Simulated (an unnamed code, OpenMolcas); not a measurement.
# The cost of calculations on SiHO2Cl2

SiHO2Cl2 (SMILES [O][Si](O)(Cl)Cl) has 6 atoms, and is taken here as neutral and with spin multiplicity 2. A run at the CCSD(T)/cc-pVDZ level (87 basis functions) took 1.7 min in the unnamed code, on 1 thread of an Arm Neoverse V2.

Neighbour distances: Si–Cl 2.01 to 2.03 Å, Si–O 1.62 to 1.65 Å, O–H 0.96 Å. Single points, run with the unnamed code. Settings: cc-pVDZ (87 functions); unrestricted. Each run used 1 thread of an Arm Neoverse V2.

| Method | Energy (hartree) | Correlation energy (hartree) | Wall time | Notes |
| --- | --- | --- | --- | --- |
| PBE | −1360.36924 | – | 20 s |  |
| revPBE | −1360.76697 | – | 18 s |  |
| r²SCAN | −1360.90350 | – | 62 s |  |
| HF | −1358.39214 | – | 13 s |  |
| BHLYP | −1360.99189 | – | 33 s |  |
| PBE0 | −1360.47501 | – | 30 s |  |
| ωB97X | −1361.00352 | – | 97 s |  |
| B2PLYP | −1360.51143 | – | 37 s | 17 frozen orbitals |
| MP2 | −1359.06970 | −0.67756 | 17 s | 17 frozen orbitals |
| RPA@PBE0 | −1359.32900 | −0.96641 | 44 s | 17 frozen orbitals |
| CCSD(T) | −1359.12563 | −0.73349 | 1.7 min | 17 frozen orbitals |

No ratio to PBE is drawn for the higher levels, because of different settings or searches for a lower state. MP2 gives 92 % of the correlation energy of CCSD(T).

The geometry is the same as above. Single points, run with OpenMolcas 26.06. Settings: cc-pVDZ (87 functions). Hardware for each run: 1 thread of an Arm Neoverse V1.

| Method | Energy (hartree) | Dipole (D) | Notes |
| --- | --- | --- | --- |
| PBE | −1360.36924 | 2.01 | unrestricted; also forces |
| r²SCAN | −1360.90345 | 1.96 | unrestricted |
| HF | −1358.39214 | 1.91 | unrestricted; also forces |
| PBE0 | −1360.47501 | 1.89 | unrestricted; also forces |
| CCSD(T) | −1359.12558 | – | 17 frozen orbitals; restricted open-shell |

The CCSD(T) (unnamed code) run was launched with `dft run job.yaml --threads 1 --pin off --max-ram 3480MiB --events-out events.jsonl --progress --plain --runs-dir runs`.

Times are wall-clock times, each measured once on a shared host, where other jobs can slow it. The unnamed code was a development build of December 2026, and later builds may differ in speed. Unless noted, its times include a search for a lower state from other starts. The results hold for the settings shown, and need not be converged.
